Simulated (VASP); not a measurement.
# Timings for Na3Tl: PBE, r²SCAN and more

The system is a crystal of composition Na3Tl. A run at the r²SCAN-D4 level (4 atoms, 4×4×4 k mesh) took 84 s in VASP, with 1 MPI rank on an Intel Xeon Platinum 8488C (Sapphire Rapids). Every run below took under five minutes.

Cell: 4 atoms, space group Pm-3m, edges of 4.909 Å, angles of 90°, 29.58 Å³ per atom. Single points, computed with VASP 6.6.1. Settings: plane waves to 520 eV with PAW (Na_pv, Tl_d); no spin polarisation.

| Method | k mesh | Gap (eV) | Pressure (GPa) | Wall time | Hardware |
| --- | --- | --- | --- | --- | --- |
| PBE | 4×4×4 | none | 0.8 | 11 s | 1 MPI rank, Intel Xeon 6975P-C (Granite Rapids) |
| PBEsol | 5×5×5 | none | 0.1 | 11 s | 1 MPI rank, Intel Xeon 6975P-C (Granite Rapids) |
| r²SCAN-D4 | 4×4×4 | none | 0.1 | 84 s | 1 MPI rank, Intel Xeon Platinum 8488C (Sapphire Rapids) |

No ratio to PBE is drawn for r²SCAN-D4, since the runs differ in hardware and settings. The time of r²SCAN-D4 includes a first step with PBE, which took 15 s. A busy host probably lengthened the run of r²SCAN-D4.

Each step of the r²SCAN-D4 run was launched with `mpirun -np 1 vasp_std > vasp.out`.

Times are wall-clock times, each measured once on a host shared with other jobs, which makes it rough. The results hold for the settings shown, and need not be converged.
